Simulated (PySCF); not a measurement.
SbH2OCl3: results and run times by method

SbH2OCl3 has 7 atoms, and is taken here as neutral and with spin multiplicity 1. A run at the CCSD(T)/def2-TZVP level (204 basis functions) took 12 min in PySCF, on 2 threads of an Intel Xeon 6975P-C (Granite Rapids).

Neighbour distances: Sb–Cl 2.32 to 2.96 Å, Sb–O 2.06 Å, Cl–H 1.52 Å, O–H 0.96 Å. The geometry comes from a search for a transition state. Single points, run with PySCF 2.14.0. Settings: density fitting; core potential.

Method     Basis                       Energy (hartree)  Correlation energy (hartree)  HOMO–LUMO gap (eV)  Dipole (D)  Wall time  Hardware                                                Notes
PBE-D4     def2-TZVPP (235 functions)  −1696.84109       –                             4.25                2.27        20 s       2 threads, Intel Xeon Platinum 8488C (Sapphire Rapids)
SVWN5      def2-TZVPP (235 functions)  −1692.14597       –                             4.16                2.30        14 s       2 threads, Intel Xeon Platinum 8488C (Sapphire Rapids)
r²SCAN-D4  def2-TZVPP (235 functions)  −1697.44376       –                             4.68                2.36        32 s       2 threads, Intel Xeon Platinum 8488C (Sapphire Rapids)
B3LYP-D4   def2-TZVPP (235 functions)  −1697.60926       –                             5.70                2.40        14 s       2 threads, Intel Xeon Platinum 8488C (Sapphire Rapids)
PBE0-D4    def2-TZVPP (235 functions)  −1696.94935       –                             6.13                2.40        14 s       2 threads, Intel Xeon Platinum 8488C (Sapphire Rapids)
ωB97M-V    def2-TZVPP (235 functions)  −1697.33696       –                             9.97                2.45        65 s       2 threads, Intel Xeon Platinum 8488C (Sapphire Rapids)
B2PLYP     def2-TZVPP (235 functions)  −1696.81986       –                             –                   –           15 s       2 threads, Intel Xeon Platinum 8488C (Sapphire Rapids)  20 frozen orbitals
MP2        def2-TZVPP (235 functions)  −1695.12981       −1.18700                      –                   –           5.1 s      2 threads, Intel Xeon Platinum 8488C (Sapphire Rapids)  20 frozen orbitals
CCSD(T)    def2-SVP (104 functions)    −1694.13922       −0.78705                      –                   –           55 s       2 threads, Intel Xeon Platinum 8488C (Sapphire Rapids)  20 frozen orbitals
CCSD(T)    def2-TZVP (204 functions)   −1695.19250       −1.25239                      –                   –           12 min     2 threads, Intel Xeon 6975P-C (Granite Rapids)          20 frozen orbitals

At the same numerical settings on the same kind of machine, ωB97M-V/def2-TZVPP took about 3.3 times as long as PBE-D4/def2-TZVPP, B2PLYP/def2-TZVPP about 0.77 times and MP2/def2-TZVPP about 0.26 times. A ratio under one can come from fewer iterations or a quieter host. No ratio to PBE-D4/def2-TZVPP is drawn for CCSD(T)/def2-SVP or CCSD(T)/def2-TZVP, since the runs differ in hardware or settings.

The CCSD(T)/def2-TZVP run was launched with:
    python input.py

Times are wall-clock times, each measured once on a host shared with other jobs, which makes it rough. The results hold for the settings shown, and need not be converged.
